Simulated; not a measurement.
# How long does PBE0 take for Se2S?

Se2S has 3 atoms, and is taken here as neutral and with spin multiplicity 1. A run at the PBE0-D4/def2-TZVP level (133 basis functions) needed 1.6 s, on 4 threads of an Arm Neoverse V1, building on an earlier run.

Neighbour distances: Se–Se 2.27 Å, Se–S 2.15 to 2.28 Å. Single points, run with an electronic-structure code. Settings: def2-TZVP (133 functions); no search from other starts; started from an earlier run. Each one ran with 4 threads of an Arm Neoverse V1.

| Method | Energy (hartree) | HOMO–LUMO gap (eV) | Wall time |
| --- | --- | --- | --- |
| PBE-D4 | −5200.43637 | 1.59 | 0.95 s |
| r²SCAN-D4 | −5201.26183 | 1.86 | 2.6 s |
| PBE0-D4 | −5200.61194 | 3.58 | 1.6 s |

No ratio to PBE-D4 is drawn for r²SCAN-D4 or PBE0-D4, because of a start from an earlier run.

The PBE0-D4 run was launched with `dft run in.yaml --threads 4 --pin off --events-out ev --progress --plain --max-ram 3916MiB`.

Times are wall-clock times, each measured once on a shared host, where other jobs can slow it. The program was a development build of December 2026, and later builds may differ in speed. Results belong to these settings; their convergence is not shown here.
